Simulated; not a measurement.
# The cost of calculations on C2H6Cl4Ge2N2

C2H6Cl4Ge2N2 has 16 atoms, and is taken here as neutral and with spin multiplicity 3, which need not be its ground state. A run at the PBE0-D4/def2-TZVP level (404 basis functions) needed 8.5 s, on one NVIDIA H100 GPU and 2 threads of an AMD EPYC 7R13 (Zen 3).

Neighbour distances include: Ge–Ge 2.67 Å, Ge–Cl 2.16 to 2.17 Å, Ge–N 1.85 Å, C–N 1.45 Å. Single points, computed with an electronic-structure code. Settings: def2-TZVP (404 functions); unrestricted; no search from other starts; density fitting. Hardware for each run: one NVIDIA H100 GPU and 2 threads of an AMD EPYC 7R13 (Zen 3).
- PBE-D4 (started from an earlier run): 3.9 s; energy −6182.76503 hartree
- r²SCAN-D4 (started from an earlier run): 6.5 s; energy −6184.11356 hartree
- PBE0-D4: 8.5 s; energy −6183.00860 hartree

No ratio to PBE-D4 is drawn for r²SCAN-D4 or PBE0-D4, because of different settings or a start from an earlier run.

The PBE0-D4 run was launched with `dft run in.yaml --threads 2 --pin off --events-out ev --progress --plain --max-ram 31744MiB --backend cuda --devices 0, --max-vram 18GiB`.

Each time is the wall time of a single run on a shared host, where other jobs can slow it. Other jobs may have used the GPU too. The program was a development build of December 2026, and later builds may differ in speed. The results hold for the settings shown, and need not be converged.
